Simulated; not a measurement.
# The cost of calculations on C3H3F2I

C3H3F2I (SMILES FC(F)C=CI) has 9 atoms, and is taken here as neutral and with spin multiplicity 1. A run at the CCSD(T)/def2-TZVPP level (247 basis functions) finished in 6.3 min, on 4 threads of an Arm Neoverse V2. Every run below took under ten minutes.

Neighbour distances: C–I 2.07 Å, C–F 1.35 to 1.36 Å, C–C 1.32 to 1.49 Å, C–H 1.08 to 1.10 Å. Single points, run with an electronic-structure code. Settings: core potential. Each one ran with 4 threads of an Arm Neoverse V2.

| Method | Basis | Energy (hartree) | Correlation energy (hartree) | HOMO–LUMO gap (eV) | Dipole (D) | Wall time | Notes |
| --- | --- | --- | --- | --- | --- | --- | --- |
| LDA | def2-TZVPP (247 functions) | −610.87576 | – | 4.33 | – | 1.3 s |  |
| revPBE-D4 | def2-TZVPP (247 functions) | −613.58703 | – | 4.44 | – | 2.2 s |  |
| B97M-V | def2-TZVPP (247 functions) | −613.53980 | – | 4.90 | – | 10 s |  |
| r²SCAN-D4 | def2-TZVPP (247 functions) | −613.59136 | – | 4.82 | 1.44 | 5.0 s | also forces |
| BHLYP-D4 | def2-TZVPP (247 functions) | −613.43790 | – | 8.36 | – | 4.8 s |  |
| HSE06-D4 | def2-TZVPP (247 functions) | −613.29733 | – | 5.67 | – | 3.7 s |  |
| PBE0-D4 | def2-TZVPP (247 functions) | −613.31363 | – | 6.44 | – | 3.4 s |  |
| B2PLYP | def2-TZVPP (247 functions) | −613.24860 | – | – | – | 7.0 s | 9 frozen orbitals |
| MP2 | def2-QZVPP (457 functions) | −612.72913 | −1.72202 | – | – | 24 s | 9 frozen orbitals |
| RPA@PBE | def2-TZVPP (247 functions) | −613.04491 | −2.12169 | – | – | 7.5 s | 9 frozen orbitals |
| CCSD(T) | def2-TZVPP (247 functions) | −612.50270 | −1.51042 | – | – | 6.3 min | 9 frozen orbitals |

At the same numerical settings on the same kind of machine, B2PLYP/def2-TZVPP took about 5.4 times as long as LDA/def2-TZVPP, RPA@PBE/def2-TZVPP about 5.8 times and CCSD(T)/def2-TZVPP about 290 times. No ratio to LDA/def2-TZVPP is drawn for r²SCAN-D4/def2-TZVPP or MP2/def2-QZVPP, since the runs differ in settings.

The CCSD(T)/def2-TZVPP run was launched with `dft run in.yaml --threads 4 --pin off --events-out ev --progress --plain --max-ram 10444MiB`.

Each time is the wall time of a single run on a shared host, where other jobs can slow it. The program was a development build of December 2026, and later builds may differ in speed. Unless noted, its times include a search for a lower state from other starts. Results belong to these settings; their convergence is not shown here.
